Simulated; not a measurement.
# The cost of calculations on C2H9AlAs

C2H9AlAs (SMILES [CH3][AlH][AsH2+]C) has 13 atoms, and is taken here with a charge of +1 and with spin multiplicity 1. A run at the CCSD(T)/def2-SVP level (123 basis functions) finished in 8.1 s, on 2 threads of an Intel Xeon Gold 6455B (Sapphire Rapids).

Neighbour distances include: Al–As 2.57 Å, C–As 1.95 Å, Al–C 1.93 Å, As–H 1.51 Å. Single points, computed with an electronic-structure code. Each run used 2 threads of an Intel Xeon Gold 6455B (Sapphire Rapids).

| Method | Basis | Energy (hartree) | Correlation energy (hartree) | HOMO–LUMO gap (eV) | Wall time | Notes |
| --- | --- | --- | --- | --- | --- | --- |
| PBE0 | def2-TZVPD (252 functions) | −2559.23523 | – | 6.52 | 6.3 s | also forces |
| MP2 | def2-TZVPP (278 functions) | −2557.61911 | −0.70334 | – | 4.8 s | 16 frozen orbitals |
| CCSD(T) | def2-SVP (123 functions) | −2557.12348 | −0.66187 | – | 8.1 s | 16 frozen orbitals |

No ratio to PBE0/def2-TZVPD is drawn for MP2/def2-TZVPP or CCSD(T)/def2-SVP, since the runs differ in settings.

Another geometry was used too. Neighbour distances include: Al–As 2.59 Å, C–As 1.95 Å, Al–C 1.95 Å, As–H 1.48 Å. Single point, computed with an electronic-structure code. Settings: def2-SVP (123 functions); no search from other starts. r²SCAN-D4 took 1.3 s on 2 threads of an Intel Xeon Gold 6455B (Sapphire Rapids). Result: energy −2559.18092 hartree.

The CCSD(T)/def2-SVP run was launched with `dft run input.yaml --threads 2 --pin off --max-ram 4350MiB --events-out events.jsonl --progress --plain --runs-dir runs`.

Times are wall-clock times, each measured once on a host shared with other jobs, which makes it rough. The times of the program are those of a development build of December 2026. Unless noted, its times include a search for a lower state from other starts. The results hold for the settings shown, and need not be converged.
